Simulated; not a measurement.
Timings for BSiNH2ClF: HF and r²SCAN

BSiNH2ClF (SMILES FB=N[SiH2]Cl) has 7 atoms, and is taken here as neutral and with spin multiplicity 1. A run at the r²SCAN-D4/def2-SVP level (88 basis functions) needed 2.2 s, on 1 thread of an Arm Neoverse V2. Every run below took under ten seconds.

Neighbour distances include: Si–Cl 2.01 Å, Si–N 1.71 Å, B–F 1.28 Å, B–N 1.26 Å. Single points, run with an electronic-structure code. Hardware for each run: 1 thread of an Arm Neoverse V2.

Method     Basis                    Energy (hartree)  Wall time  Notes
r²SCAN-D4  def2-SVP (88 functions)  −929.95920        2.2 s      no search from other starts
HF         STO-3G (35 functions)    −917.64132        0.16 s

No cost ratio is given, since the runs differ in settings.

The r²SCAN-D4/def2-SVP run was launched with:
    dft run input.yaml --threads 1 --pin off --max-ram 2610MiB --events-out events.jsonl --progress --plain --runs-dir runs

Each time is the wall time of a single run on a shared host, where other jobs can slow it. The times of the program are those of a development build of December 2026. Unless noted, its times include a search for a lower state from other starts. Results belong to these settings; their convergence is not shown here.
